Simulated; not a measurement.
# Timings for CH7AlSiTe: HF and r²SCAN

CH7AlSiTe (SMILES [CH3][AlH2-][Te+]=[SiH2]) has 11 atoms, and is taken here as neutral and with spin multiplicity 1. A run at the r²SCAN-D4/def2-SVP level (111 basis functions) took 2.1 s, on 2 threads of an Arm Neoverse V2.

Neighbour distances include: Si–Te 2.37 Å, Al–Te 2.79 Å, Al–C 1.99 Å, Si–H 1.46 Å. Single points, run with an electronic-structure code. Hardware for each run: 2 threads of an Arm Neoverse V2.
- r²SCAN-D4 (def2-SVP, 111 functions; no search from other starts; core potential): 2.1 s; energy −842.06024 hartree
- HF (STO-3G, 57 functions): 0.42 s; energy −7113.20516 hartree

No ratio is drawn from the two times, since the runs differ in settings.

The r²SCAN-D4/def2-SVP run was launched with `dft run input.yaml --threads 2 --pin off --max-ram 4350MiB --events-out events.jsonl --progress --plain --runs-dir runs`.

Each time is the wall time of a single run on a host shared with other jobs, which makes it rough. The times of the program are those of a development build of December 2026. Unless noted, its times include a search for a lower state from other starts. Results belong to these settings; their convergence is not shown here.
